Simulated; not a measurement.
SiNH3O: results and run times by method

SiNH3O has 6 atoms, and is taken here as neutral and with spin multiplicity 1. A run at the r²SCAN-D4/def2-SVP level (61 basis functions) finished in 1.2 s, on 2 threads of an Intel Xeon at 2.5 GHz (Skylake/Cascade Lake). Every run below took under ten seconds.

Neighbour distances: Si–O 1.50 Å, Si–N 1.60 Å, N–H 1.01 Å. No bond of normal length joins SiNHO, H and H, which come within 0.78 Å. Single points, computed with an electronic-structure code. Each one ran with 2 threads of an Intel Xeon at 2.5 GHz (Skylake/Cascade Lake).

Method     Basis                    Energy (hartree)  Wall time  Notes
r²SCAN-D4  def2-SVP (61 functions)  −420.90961        1.2 s      no search from other starts
HF         STO-3G (22 functions)    −414.70254        0.22 s

No cost ratio is given, since the runs differ in settings.

The r²SCAN-D4/def2-SVP run was launched with:
    dft run input.yaml --threads 2 --pin off --max-ram 4350MiB --events-out events.jsonl --progress --plain --runs-dir runs

Times are wall-clock times, each measured once on a shared host, where other jobs can slow it. The program was a development build of December 2026, and later builds may differ in speed. Unless noted, its times include a search for a lower state from other starts. The results hold for the settings shown, and need not be converged.
